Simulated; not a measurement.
What PBE and CCSD(T) cost for WN

WN has 2 atoms, and is taken here as neutral and with spin multiplicity 6, which need not be its ground state. A run at the CCSD(T)/def2-QZVPP level (138 basis functions) needed 34 s, on one NVIDIA H100 GPU and 2 threads of an AMD EPYC 7R13 (Zen 3). Every run below took under five minutes.

Neighbour distances: W–N 1.84 Å. The geometry need not be a minimum. Single points, computed with an electronic-structure code. Settings: core potential.

Method          Basis                       Energy (hartree)  Correlation energy (hartree)  Wall time  Hardware                                            Notes
BLYP            def2-SVP (46 functions)     −121.55639        –                             14 s       1 thread, Arm Neoverse V1                           unrestricted
PBE             def2-SVP (46 functions)     −121.55624        –                             12 s       1 thread, Arm Neoverse V1                           unrestricted
r²SCAN          def2-SVP (46 functions)     −121.59047        –                             14 s       1 thread, Arm Neoverse V1                           unrestricted
HF              def2-SVP (46 functions)     −120.65501        –                             2.9 s      1 thread, Arm Neoverse V1                           unrestricted
B3LYP           def2-SVP (46 functions)     −121.59273        –                             7.0 s      1 thread, Arm Neoverse V1                           unrestricted
PBE0            def2-SVP (46 functions)     −121.50182        –                             8.0 s      1 thread, Arm Neoverse V1                           unrestricted
ωB97M-V         def2-SVP (46 functions)     −121.45066        –                             40 s       1 thread, Arm Neoverse V1                           unrestricted
B2PLYP          def2-SVP (46 functions)     −121.31332        –                             11 s       1 thread, Arm Neoverse V1                           5 frozen orbitals; unrestricted
RPA@PBE         def2-SVP (46 functions)     −121.02481        −0.41042                      15 s       1 thread, Arm Neoverse V1                           5 frozen orbitals; unrestricted
SC-NEVPT2(7,7)  def2-TZVPP (87 functions)   −121.01464        –                             6.0 s      1 × NVIDIA H100 + 2 threads, AMD EPYC 7R13 (Zen 3)  frozen core; restricted open-shell
CCSD(T)         def2-SVP (46 functions)     −120.91034        −0.25532                      23 s       1 thread, Arm Neoverse V1                           5 frozen orbitals; unrestricted
CCSD(T)         def2-QZVPP (138 functions)  −121.07568        −0.32900                      34 s       1 × NVIDIA H100 + 2 threads, AMD EPYC 7R13 (Zen 3)  5 frozen orbitals; unrestricted
CCSDT(Q)        def2-SVP (46 functions)     −120.92971        −0.27469                      74 s       1 thread, Arm Neoverse V1                           5 frozen orbitals; unrestricted

No ratio to PBE/def2-SVP is drawn for the higher levels, because of different hardware or settings or searches for a lower state. ⟨S²⟩ of the unrestricted determinant reaches 9.31, against 8.75 for a pure spin state. CCSDT(Q)/def2-SVP lies 19.37 millihartree below CCSD(T)/def2-SVP. The T1 diagnostic reaches 0.086, so coupled cluster is less dependable here than usual.

The CCSD(T)/def2-QZVPP run was launched with:
    dft run in.yaml --threads 2 --pin off --events-out ev --progress --plain --max-ram 23808MiB --backend cuda --devices 0, --max-vram 18GiB

Times are wall-clock times, each measured once on a shared host, where other jobs can slow it. Other jobs may have used the GPU too. The program was a development build of December 2026, and later builds may differ in speed. Unless noted, its times include a search for a lower state from other starts. The results hold for the settings shown, and need not be converged.
